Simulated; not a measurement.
# CH6AlBO at 11 levels of theory: results, times and hardware

CH6AlBO (SMILES B[CH2][AlH][OH]) has 10 atoms, and is taken here as neutral and with spin multiplicity 1. A run at the CCSD(T)/def2-TZVPP level (219 basis functions) finished in 66 s, on 2 threads of an Arm Neoverse V2. Every run below took under five minutes.

Neighbour distances include: Al–O 1.69 Å, Al–C 1.97 Å, B–C 1.51 Å, Al–H 1.58 Å. Single points, computed with an electronic-structure code. Hardware for each run: 2 threads of an Arm Neoverse V2.

| Method | Basis | Energy (hartree) | Correlation energy (hartree) | HOMO–LUMO gap (eV) | Dipole (D) | Wall time | Notes |
| --- | --- | --- | --- | --- | --- | --- | --- |
| BLYP-D4 | def2-TZVPP (219 functions) | −384.29251 | – | 4.66 | – | 2.5 s |  |
| revPBE-D4 | def2-TZVPP (219 functions) | −384.24506 | – | 4.70 | – | 2.2 s |  |
| B97M-V | def2-TZVPP (219 functions) | −384.26380 | – | 5.19 | – | 10 s |  |
| r²SCAN-D4 | def2-TZVPP (219 functions) | −384.22214 | – | 5.20 | 1.97 | 4.7 s | also forces |
| HSE06-D4 | def2-TZVPP (219 functions) | −384.03262 | – | 5.93 | – | 3.1 s |  |
| PBE0-D4 | def2-TZVPP (219 functions) | −384.04727 | – | 6.71 | – | 2.7 s |  |
| ωB97X-V | def2-TZVPP (219 functions) | −384.24653 | – | 11.08 | – | 8.5 s |  |
| B2PLYP | def2-TZVPP (219 functions) | −384.09897 | – | – | – | 5.5 s | 8 frozen orbitals |
| MP2 | def2-QZVPP (421 functions) | −383.60330 | −0.64653 | – | – | 19 s | 8 frozen orbitals |
| RPA@PBE | def2-TZVPP (219 functions) | −383.92474 | −1.02571 | – | – | 6.5 s | 8 frozen orbitals |
| CCSD(T) | def2-TZVPP (219 functions) | −383.60545 | −0.66301 | – | – | 66 s | 8 frozen orbitals |

On like hardware and at like settings, B2PLYP/def2-TZVPP took about 2.2 times as long as BLYP-D4/def2-TZVPP, RPA@PBE/def2-TZVPP about 2.6 times and CCSD(T)/def2-TZVPP about 27 times. No ratio to BLYP-D4/def2-TZVPP is drawn for r²SCAN-D4/def2-TZVPP or MP2/def2-QZVPP, since the runs differ in settings.

The CCSD(T)/def2-TZVPP run was launched with `dft run in.yaml --threads 2 --pin off --events-out ev --progress --plain --max-ram 4352MiB`.

Each time is the wall time of a single run on a shared host, where other jobs can slow it. The times of the program are those of a development build of December 2026. Unless noted, its times include a search for a lower state from other starts. Results belong to these settings; their convergence is not shown here.
